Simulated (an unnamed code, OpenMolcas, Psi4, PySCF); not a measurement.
# How long does CCSDT take for CH3?

CH3 (SMILES [CH3-]) has 4 atoms, and is taken here with a charge of −1 and with spin multiplicity 1. A run at the CCSDT/cc-pVTZ level (72 basis functions) took 5.1 min in PySCF, on 1 thread of an Arm Neoverse V2.

Neighbour distances: C–H 1.11 Å. Single points, computed with the unnamed code. Each one ran with 1 thread of an Arm Neoverse V1.

| Method | Basis | Energy (hartree) | Correlation energy (hartree) | HOMO–LUMO gap (eV) | Notes |
| --- | --- | --- | --- | --- | --- |
| BLYP | cc-pVTZ (72 functions) | −39.80734 | – | 2.76 |  |
| PBE | cc-pVTZ (72 functions) | −39.77036 | – | 2.95 |  |
| r²SCAN | cc-pVTZ (72 functions) | −39.80379 | – | 3.95 |  |
| HF | cc-pVTZ (72 functions) | −39.50816 | – | 10.18 |  |
| B3LYP | cc-pVTZ (72 functions) | −39.84140 | – | 4.34 |  |
| HSE06 | cc-pVTZ (72 functions) | −39.77403 | – | 4.14 |  |
| PBE0 | cc-pVTZ (72 functions) | −39.77703 | – | 4.91 |  |
| PBE-QIDH | cc-pVTZ (72 functions) | −39.77079 | – | – | 1 frozen orbital |
| MP2 | cc-pVTZ (72 functions) | −39.71457 | −0.20642 | – | 1 frozen orbital |
| RPA@PBE | cc-pVTZ (72 functions) | −39.85829 | −0.35825 | – | 1 frozen orbital |
| CCSD(T) | cc-pVTZ (72 functions) | −39.73904 | −0.23088 | – | 1 frozen orbital |
| CCSDT | STO-3G (8 functions) | −38.89114 | −0.05903 | – | 1 frozen orbital |
| CCSDT(Q) | STO-3G (8 functions) | −38.89114 | −0.05903 | – | 1 frozen orbital |
| CCSDTQ | STO-3G (8 functions) | −38.89114 | −0.05902 | – | 1 frozen orbital |
| full CI | STO-3G (8 functions) | −38.89114 | – | – | 1 frozen orbital |

The highest filled level lies above zero in at least one run, where the extra charge is then held only by the finite basis. MP2/cc-pVTZ gives 89 % of the correlation energy of CCSD(T)/cc-pVTZ.

The geometry is the same as above. Single points, computed with PySCF 2.14.0.

| Method | Basis | Energy (hartree) | Correlation energy (hartree) | HOMO–LUMO gap (eV) | Wall time | Hardware | Notes |
| --- | --- | --- | --- | --- | --- | --- | --- |
| PBE | cc-pVTZ (72 functions) | −39.77036 | – | 2.95 | 4.2 s | 1 thread, Arm Neoverse V2 |  |
| r²SCAN | cc-pVTZ (72 functions) | −39.80379 | – | 3.95 | 8.7 s | 1 thread, Arm Neoverse V2 |  |
| PBE0 | cc-pVTZ (72 functions) | −39.77703 | – | 4.91 | 4.2 s | 1 thread, Arm Neoverse V2 |  |
| B2PLYP | cc-pVTZ (72 functions) | −39.78927 | – | – | 4.5 s | 1 thread, Arm Neoverse V2 | 1 frozen orbital |
| MP2 | 6-31G (15 functions) | −39.54454 | −0.09551 | – | 0.93 s | 1 thread, Arm Neoverse V1 | 1 frozen orbital |
| CISD | 6-31G (15 functions) | −39.55650 | −0.10747 | – | 0.81 s | 1 thread, Arm Neoverse V1 | 1 frozen orbital |
| G₀W₀@PBE0 | cc-pVTZ (72 functions) | – | – | 9.09 | 6.0 s | 1 thread, Intel Xeon at 2.7 GHz |  |
| CCSD(T) | cc-pVTZ (72 functions) | −39.73904 | −0.23088 | – | 4.5 s | 1 thread, Arm Neoverse V2 | 1 frozen orbital |
| CCSDT | cc-pVTZ (72 functions) | −39.73943 | −0.23128 | – | 5.1 min | 1 thread, Arm Neoverse V2 | 1 frozen orbital |

At the same numerical settings on the same kind of machine, B2PLYP/cc-pVTZ took about 1.1 times as long as PBE/cc-pVTZ, CCSD(T)/cc-pVTZ about 1.1 times and CCSDT/cc-pVTZ about 72 times. No ratio to PBE/cc-pVTZ is drawn for MP2/6-31G, CISD/6-31G or G₀W₀@PBE0/cc-pVTZ, since the runs differ in hardware and settings. The highest filled level lies above zero in at least one run, where the extra charge is then held only by the finite basis. The GW gap is that between quasiparticle levels. CCSDT/cc-pVTZ lies 0.39 millihartree below CCSD(T)/cc-pVTZ.

The geometry is the same as above. Single points, run with Psi4 1.11. Settings: cc-pVTZ (72 functions). Each run used 1 thread of an Intel Xeon at 2.5 GHz (Skylake/Cascade Lake).

| Method | Energy (hartree) | Correlation energy (hartree) | HOMO–LUMO gap (eV) | Notes |
| --- | --- | --- | --- | --- |
| PBE | −39.77036 | – | 2.95 | also forces |
| r²SCAN | −39.80379 | – | 3.95 | also forces |
| ωB97M-V | −39.80016 | – | 8.65 |  |
| DSD-PBEP86 | −39.74992 | – | – | 1 frozen orbital; density fitting for correlation |
| MP2 | −39.71457 | −0.20642 | – | 1 frozen orbital |
| MP3 | −39.72995 | −0.22180 | – | 1 frozen orbital |
| CCSD(T) | −39.73904 | −0.23088 | – | 1 frozen orbital |

No ratio to PBE is drawn for the higher levels, since the runs differ in settings. The highest filled level lies above zero in at least one run, where the extra charge is then held only by the finite basis. MP2 gives 89 % of the correlation energy of CCSD(T). A busy host probably lengthened the runs of MP3 and CCSD(T).

The geometry is the same as above. Single points, computed with OpenMolcas 26.06. Settings: STO-3G (8 functions). Each run used 1 thread of an Arm Neoverse V1.

| Method | Energy (hartree) | Correlation energy (hartree) | HOMO–LUMO gap (eV) | Notes |
| --- | --- | --- | --- | --- |
| PBE | −39.07061 | – | 11.25 |  |
| r²SCAN | −39.11269 | – | 12.45 |  |
| HF | −38.83212 | – | 26.11 |  |
| B3LYP | −39.14689 | – | 14.22 |  |
| B2PLYP | −39.05030 | – | – | 1 frozen orbital |
| MP2 | −38.87335 | −0.04123 | – | 1 frozen orbital |
| CISD | −38.88969 | −0.05758 | – | 1 frozen orbital |
| CCSD(T) | −38.89107 | −0.05895 | – | 1 frozen orbital |

The highest filled level lies above zero in at least one run, where the extra charge is then held only by the finite basis. MP2 gives 70 % of the correlation energy of CCSD(T).

The CCSDT/cc-pVTZ run was launched with `OMP_NUM_THREADS=1 python run.py`.

Times are wall-clock times, each measured once on a shared host, where other jobs can slow it. The unnamed code was a development build of December 2026. The results hold for the settings shown, and need not be converged.
